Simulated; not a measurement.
# Be3O3 at 3 levels of theory: results, times and hardware

Be3O3 has 6 atoms, and is taken here as neutral and with spin multiplicity 3, which need not be its ground state. A run at the PBE0-D4/def2-TZVP level (150 basis functions) took 3.3 s, on 4 threads of an Arm Neoverse V2.

Neighbour distances: Be–O 1.44 to 1.53 Å, Be–Be 2.26 Å. Single points, computed with an electronic-structure code. Settings: def2-TZVP (150 functions); unrestricted; no search from other starts. Hardware for each run: 4 threads of an Arm Neoverse V2.

| Method | Energy (hartree) | Wall time | Notes |
| --- | --- | --- | --- |
| PBE-D4 | −269.83723 | 1.8 s | started from an earlier run |
| r²SCAN-D4 | −270.02361 | 4.3 s | started from an earlier run |
| PBE0-D4 | −269.82823 | 3.3 s |  |

No ratio to PBE-D4 is drawn for r²SCAN-D4 or PBE0-D4, because of different settings or a start from an earlier run.

The PBE0-D4 run was launched with `dft run in.yaml --threads 4 --pin off --events-out ev --progress --plain --max-ram 3916MiB`.

Each time is the wall time of a single run on a shared host, where other jobs can slow it. The program was a development build of December 2026, and later builds may differ in speed. Results belong to these settings; their convergence is not shown here.
